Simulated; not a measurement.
# What PBEsol and PBE0 cost for SiAsH5SeS

SiAsH5SeS has 9 atoms, and is taken here with a charge of +1 and with spin multiplicity 2. A run at the PBE0/x2c-TZVPPall level (250 basis functions) needed 22 s, on 4 threads of an Arm Neoverse V2. Every run below took under a minute.

Neighbour distances include: As–S 2.25 Å, Si–Se 2.28 Å, Si–S 2.13 Å, Se–H 1.47 Å. Single point, run with an electronic-structure code. Settings: def2-mTZVP (131 functions); unrestricted. PBEsol-D4 took 13 s on 4 threads of an Arm Neoverse V2. Result: energy −5322.45872 hartree.

Another geometry was used too. Neighbour distances include: As–S 2.30 Å, Si–Se 2.48 Å, Si–S 2.20 Å, Se–H 1.57 Å. The geometry need not be a minimum. Single point, run with an electronic-structure code. Settings: x2c-TZVPPall (250 functions); unrestricted. PBE0 took 22 s on 4 threads of an Arm Neoverse V2. Result: energy −5381.98079 hartree.

The PBE0/x2c-TZVPPall run was launched with `dft run in.yaml --threads 4 --pin off --events-out ev --progress --plain --max-ram 10444MiB`.

Each time is the wall time of a single run on a host shared with other jobs, which makes it rough. The program was a development build of December 2026, and later builds may differ in speed. Unless noted, its times include a search for a lower state from other starts. Results belong to these settings; their convergence is not shown here.
